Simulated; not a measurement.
# Timings for BaCaI4: PBE, HSE06 and more

The system is a crystal of composition BaCaI4. A run at the HSE06 level (6 atoms, 4×4×2 k mesh) took 4.2 min, on 4 threads of an AMD EPYC 7R43 (Zen 3). Every run below took under five minutes.

Cell: 6 atoms, space group P4/mmm, edges of 5.679, 5.679 and 8.131 Å, angles of 90°, 43.70 Å³ per atom. Single points with forces and stress, run with an electronic-structure code. Settings: no spin polarisation.

| Method | Basis | k mesh | Gap (eV) | Pressure (GPa) | Largest force (eV/Å) | Wall time | Hardware | Notes |
| --- | --- | --- | --- | --- | --- | --- | --- | --- |
| PBE | PAW, 420 eV | 4×4×2 | 2.71 | 0.2 | 0.001 | 5.3 s | 4 threads, Arm Neoverse N1 |  |
| r²SCAN | PAW, 500 eV | 4×4×4 | 3.10 | 0.0 | 0.004 | 18 s | 4 threads, AMD EPYC 7R43 (Zen 3) | also bands on a path |
| HSE06 | PAW, 420 eV | 4×4×2 | 3.57 | −0.1 | 0.006 | 4.2 min | 4 threads, AMD EPYC 7R43 (Zen 3) | also bands on a path |
| PBE0 | PAW, 420 eV | 4×4×2 | 4.26 | −0.1 | 0.009 | 3.6 min | 4 threads, AMD EPYC 7R43 (Zen 3) | also bands on a path |

No ratio to PBE is drawn for r²SCAN, HSE06 or PBE0, since the runs differ in hardware and settings. The gap is 0.86 eV wider with HSE06 than with PBE.

Starting cell: 6 atoms, space group P4/mmm, edges of 5.691, 5.691 and 8.150 Å, angles of 90°, 44.00 Å³ per atom. Relaxations of cell and atoms, computed with an electronic-structure code. Settings: a 4×4×4 k mesh; no spin polarisation. Hardware for each run: 4 threads of an AMD EPYC 7R43 (Zen 3).

| Method | Basis | Relaxed volume (Å³/atom) | Gap (eV) | Wall time | Notes |
| --- | --- | --- | --- | --- | --- |
| LDA | PAW, 420 eV | 39.60 | 2.26 | 26 s |  |
| r²SCAN | PAW, 500 eV | 43.70 | 3.10 | 52 s | also fields on a grid |

No cost ratio is given, since the runs differ in settings.

The HSE06 run was launched with `dft run input.yaml --threads 4 --pin off --max-ram 5529MiB --backend cpu --events-out ev --progress --plain --runs-dir out`.

Times are wall-clock times, each measured once on a host shared with other jobs, which makes it rough. The times of the program are those of a development build of December 2026. Gaps are read on the k mesh, which can miss the band edges. Results belong to these settings; their convergence is not shown here.
